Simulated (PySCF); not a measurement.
# What PW91 and PBE0 cost for C4H3N2O2

C4H3N2O2 (SMILES O=C([O-])c1ncc[nH]1) has 11 atoms, and is taken here with a charge of −1 and with spin multiplicity 1. An NMR calculation at the PBE0/pcSseg-1 level (151 basis functions) needed 11 s in PySCF, on 1 thread of an AMD EPYC 9R14 (Zen 4). Every run below took under a minute.

Neighbour distances include: C–O 1.23 to 1.25 Å, C–N 1.32 to 1.36 Å, C–C 1.37 to 1.55 Å, N–H 1.01 Å. NMR calculations with field gradients, run with PySCF 2.14.0 (with in-house routines). Settings: density fitting.

| Method | Basis | Mean C shielding (ppm) | Mean H shielding (ppm) | HOMO–LUMO gap (eV) | Wall time | Hardware | Notes |
| --- | --- | --- | --- | --- | --- | --- | --- |
| PW91 | pcJ-1 (246 functions) | 40.9 | 23.65 | 4.13 | 23 s | 1 thread, Arm Neoverse V1 | continuum solvent, chloroform; also a triplet excitation |
| PBE0 | pcSseg-1 (151 functions) | 46.4 | 23.96 | 6.13 | 11 s | 1 thread, AMD EPYC 9R14 (Zen 4) |  |

No ratio is drawn from the two times, since the runs differ in hardware and settings.

Each time is the wall time of a single run on a host shared with other jobs, which makes it rough. Results belong to these settings; their convergence is not shown here.
